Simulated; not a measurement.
# How long does CCSD(T) take for C4H10AlNO?

C4H10AlNO (SMILES CC#[N+][Al-]([CH3])([CH3])[OH]) has 17 atoms, and is taken here as neutral and with spin multiplicity 1. A run at the CCSD(T)/def2-SVP level (152 basis functions) finished in 35 s, on 4 threads of an Arm Neoverse V1. Every run below took under a minute.

Neighbour distances include: Al–O 1.73 Å, Al–N 2.07 Å, Al–C 1.96 to 1.97 Å, C–N 1.14 Å. Single points, computed with an electronic-structure code. Each one ran with 4 threads of an Arm Neoverse V1.

| Method | Basis | Energy (hartree) | Correlation energy (hartree) | HOMO–LUMO gap (eV) | Dipole (D) | Wall time | Notes |
| --- | --- | --- | --- | --- | --- | --- | --- |
| BLYP-D4 | def2-TZVPP (368 functions) | −530.97506 | – | 3.58 | – | 3.9 s |  |
| revPBE-D4 | def2-TZVPP (368 functions) | −530.94498 | – | 3.63 | – | 4.0 s |  |
| B97M-V | def2-TZVPP (368 functions) | −530.97307 | – | 4.25 | – | 17 s |  |
| r²SCAN-D4 | def2-TZVPP (368 functions) | −530.86740 | – | 4.09 | 7.92 | 9.0 s | also forces |
| HSE06-D4 | def2-TZVPP (368 functions) | −530.58310 | – | 5.15 | – | 7.5 s |  |
| LC-ωPBE | def2-TZVPP (368 functions) | −530.78936 | – | 11.07 | – | 5.5 s |  |
| PBE0-D4 | def2-TZVPP (368 functions) | −530.60600 | – | 5.94 | – | 7.0 s |  |
| B2PLYP | def2-TZVPP (368 functions) | −530.70636 | – | – | – | 13 s | 11 frozen orbitals |
| MP2 | def2-TZVPP (368 functions) | −529.94227 | −1.20322 | – | – | 9.5 s | 11 frozen orbitals |
| RPA@PBE | def2-TZVPP (368 functions) | −530.62587 | −1.95950 | – | – | 19 s | 11 frozen orbitals |
| CCSD(T) | def2-SVP (152 functions) | −529.38423 | −1.06801 | – | – | 35 s | 11 frozen orbitals |

At the same numerical settings on the same kind of machine, B2PLYP/def2-TZVPP took about 3.3 times as long as BLYP-D4/def2-TZVPP, MP2/def2-TZVPP about 2.4 times and RPA@PBE/def2-TZVPP about 4.9 times. No ratio to BLYP-D4/def2-TZVPP is drawn for r²SCAN-D4/def2-TZVPP or CCSD(T)/def2-SVP, since the runs differ in settings.

The CCSD(T)/def2-SVP run was launched with `dft run in.yaml --threads 4 --pin off --events-out ev --progress --plain --max-ram 11315MiB`.

Times are wall-clock times, each measured once on a host shared with other jobs, which makes it rough. The program was a development build of December 2026, and later builds may differ in speed. Unless noted, its times include a search for a lower state from other starts. The results hold for the settings shown, and need not be converged.
